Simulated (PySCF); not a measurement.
# What r²SCAN and PBE0 cost for C6H7NO

C6H7NO (SMILES CC(=O)c1cc[nH]c1) has 15 atoms, and is taken here as neutral and with spin multiplicity 1. An NMR calculation at the PBE0/pcSseg-1 level (171 basis functions) took 37 s in PySCF, on 1 thread of an Arm Neoverse N1. Every run below took under a minute.

Neighbour distances include: C–O 1.21 Å, C–N 1.35 to 1.36 Å, C–C 1.36 to 1.51 Å, N–H 1.01 Å. NMR calculation with field gradients, run with PySCF 2.14.0 (with in-house routines). Settings: pcSseg-1 (171 functions); density fitting. PBE0 took 37 s on 1 thread of an Arm Neoverse N1. Result: mean C shielding 67.1 ppm, mean H shielding 26.54 ppm, HOMO–LUMO gap 5.93 eV.

Another geometry was used too. Neighbour distances include: C–O 1.21 Å, C–N 1.35 to 1.37 Å, C–C 1.36 to 1.52 Å, N–H 1.01 Å. Single point, computed with PySCF 2.14.0 (with in-house routines). Settings: def2-SVP (147 functions); density fitting. r²SCAN took 20 s on 1 thread of an Arm Neoverse V2. Result: energy −362.35283 hartree, HOMO–LUMO gap 4.05 eV, dipole 5.35 D.

Each time is the wall time of a single run on a shared host, where other jobs can slow it. Results belong to these settings; their convergence is not shown here.
